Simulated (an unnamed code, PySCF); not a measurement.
How long does RPA@PBE take for W6?

W6 has 6 atoms, and is taken here as neutral and with spin multiplicity 1. A run at the RPA@PBE/def2-TZVP level (240 basis functions) finished in 12 s in the unnamed code, on 4 threads of an Intel Xeon 6975P-C (Granite Rapids), building on an earlier run.

Neighbour distances: W–W 2.34 to 3.71 Å. Single points, computed with the unnamed code. Settings: def2-TZVP (240 functions); no search from other starts; core potential; started from an earlier run. Each one ran with 4 threads of an Intel Xeon 6975P-C (Granite Rapids).

Method     Energy (hartree)  Correlation energy (hartree)  HOMO–LUMO gap (eV)  Wall time  Notes
PBE-D4     −402.82177        –                             0.62                2.9 s
B97M-V     −402.39692        –                             0.49                14 s
r²SCAN-D4  −402.69227        –                             0.86                7.0 s
PBE0-D4    −402.39958        –                             2.00                6.0 s
MP2        −401.05595        −3.24618                      –                   38 s       no frozen orbitals
RPA@PBE    −401.10424        −3.42501                      –                   12 s       no frozen orbitals

No ratio to PBE-D4 is drawn for the higher levels, because of a start from an earlier run.

Another geometry was used too. Neighbour distances: W–W 2.37 to 3.67 Å. Single points with forces, run with PySCF 2.14.0. Settings: W def2-SVP with ECP60 (192 functions); density fitting; started from an earlier run. Each run used 4 threads of an Intel Xeon at 2.5 GHz (Skylake/Cascade Lake).

Method  Energy (hartree)  HOMO–LUMO gap (eV)
PBE     −402.67531        0.15
HF      −397.65485        4.59
ωB97X   −402.18149        4.43

No ratio to PBE is drawn for ωB97X, because of a start from an earlier run.

The RPA@PBE/def2-TZVP run was launched with:
    dft run in.yaml --threads 4 --pin off --events-out ev --progress --plain --max-ram 4787MiB

Times are wall-clock times, each measured once on a shared host, where other jobs can slow it. The times of the unnamed code are those of a development build of December 2026. The results hold for the settings shown, and need not be converged.
